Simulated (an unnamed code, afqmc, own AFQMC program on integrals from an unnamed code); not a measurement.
# The cost of calculations on CH2Al

CH2Al has 4 atoms, and is taken here as neutral and with spin multiplicity 2. A run at the CCSDT(Q)/cc-pVTZ level (92 basis functions) needed 59 s in the unnamed code, on one NVIDIA H100 GPU and 2 threads of an AMD EPYC 7R13 (Zen 3).

Neighbour distances: Al–C 1.84 Å, Al–H 1.58 Å, C–H 1.09 Å. Single points, run with the unnamed code.

| Method | Basis | Energy (hartree) | Correlation energy (hartree) | Wall time | Hardware | Notes |
| --- | --- | --- | --- | --- | --- | --- |
| PBE | cc-pVTZ (92 functions) | −281.40530 | – | 9.0 s | 1 × NVIDIA H100 + 2 threads, AMD EPYC 7R13 (Zen 3) | unrestricted |
| r²SCAN | cc-pVTZ (92 functions) | −281.54844 | – | 16 s | 1 × NVIDIA H100 + 2 threads, AMD EPYC 7R13 (Zen 3) | unrestricted |
| HF | cc-pVTZ (92 functions) | −280.85344 | – | 2.8 s | 1 thread, AMD EPYC 7R13 (Zen 3) | unrestricted |
| B3LYP | cc-pVTZ (92 functions) | −281.62378 | – | 9.5 s | 1 × NVIDIA H100 + 2 threads, AMD EPYC 7R13 (Zen 3) | unrestricted |
| PBE0 | cc-pVTZ (92 functions) | −281.43050 | – | 13 s | 1 × NVIDIA H100 + 2 threads, AMD EPYC 7R13 (Zen 3) | unrestricted |
| ωB97M-V | cc-pVTZ (92 functions) | −281.55374 | – | 18 s | 1 × NVIDIA H100 + 2 threads, AMD EPYC 7R13 (Zen 3) | unrestricted |
| B2PLYP | cc-pVTZ (92 functions) | −281.43881 | – | 16 s | 1 × NVIDIA H100 + 2 threads, AMD EPYC 7R13 (Zen 3) | 6 frozen orbitals; unrestricted |
| MP2 | def2-QZVPP (187 functions) | −281.04124 | −0.18073 | 52 s | 1 thread, Intel Xeon Platinum 8259CL (Cascade Lake) | 6 frozen orbitals; unrestricted |
| RPA@PBE | cc-pVTZ (92 functions) | −281.20889 | −0.40782 | 12 s | 1 × NVIDIA H100 + 2 threads, AMD EPYC 7R13 (Zen 3) | 6 frozen orbitals; unrestricted |
| CCSD(T) | cc-pVTZ (92 functions) | −281.07168 | −0.21823 | 32 s | 1 × NVIDIA H100 + 2 threads, AMD EPYC 7R13 (Zen 3) | 6 frozen orbitals; unrestricted |
| CCSD(T) | def2-QZVPP (187 functions) | −281.08926 | −0.22876 | 93 s | 4 threads, Arm Neoverse V2 | 6 frozen orbitals; unrestricted |
| CCSDT(Q) | cc-pVTZ (92 functions) | −281.07735 | −0.26551 | 59 s | 1 × NVIDIA H100 + 2 threads, AMD EPYC 7R13 (Zen 3) | 6 frozen orbitals; restricted open-shell |
| CCSDTQ | cc-pVDZ (42 functions) | −281.02005 | −0.22869 | 64 s | 1 × NVIDIA H100 + 2 threads, AMD EPYC 7R13 (Zen 3) | 6 frozen orbitals; restricted open-shell |
| full CI | 6-31G (26 functions) | −280.90342 | – | 14 s | 1 × NVIDIA H100 + 2 threads, AMD EPYC 7R13 (Zen 3) | 6 frozen orbitals; restricted open-shell |

No ratio to PBE/cc-pVTZ is drawn for the higher levels, because of different hardware or settings or searches for a lower state. ⟨S²⟩ of the unrestricted determinant reaches 1.59, against 0.75 for a pure spin state. MP2/def2-QZVPP gives 79 % of the correlation energy of CCSD(T)/def2-QZVPP. The T1 diagnostic reaches 0.082, so coupled cluster is less dependable here than usual.

The geometry is the same as above. Single point, computed with afqmc (an in-house AFQMC program). Settings: cc-pVDZ (42 functions); unrestricted; 9 correlated electrons; integrals made beforehand. AFQMC/HF (phaseless, with the HF trial state; statistical error 1.39 millihartree) result: energy −281.01895 hartree.

The CCSDT(Q)/cc-pVTZ run was launched with `dft run in.yaml --threads 2 --pin off --events-out ev --progress --plain --max-ram 16896MiB --backend cuda --devices 0, --max-vram 18GiB`.

Times are wall-clock times, each measured once on a host shared with other jobs, which makes it rough. Other jobs may have used the GPU too. The times of the unnamed code are those of a development build of December 2026. Unless noted, its times include a search for a lower state from other starts. Results belong to these settings; their convergence is not shown here.
